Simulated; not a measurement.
# The cost of calculations on Ge6H8

Ge6H8 has 14 atoms, and is taken here with a charge of +1 and with spin multiplicity 2. A run at the PBE0-D4/def2-TZVP level (336 basis functions) finished in 61 s, on 4 threads of an Intel Xeon Platinum 8259CL (Cascade Lake).

Neighbour distances: Ge–Ge 2.39 to 2.62 Å, Ge–H 1.54 to 1.60 Å. Single points, computed with an electronic-structure code. Settings: def2-TZVP (336 functions); unrestricted; no search from other starts. Each run used 4 threads of an Intel Xeon Platinum 8259CL (Cascade Lake).
- PBE-D4 (started from an earlier run): 17 s; energy −12464.71847 hartree
- PBE0-D4: 61 s; energy −12465.03213 hartree

No cost ratio is given, since the runs differ in settings.

The PBE0-D4 run was launched with `dft run in.yaml --threads 4 --pin off --events-out ev --progress --plain --max-ram 8704MiB`.

Times are wall-clock times, each measured once on a shared host, where other jobs can slow it. The times of the program are those of a development build of December 2026. Results belong to these settings; their convergence is not shown here.
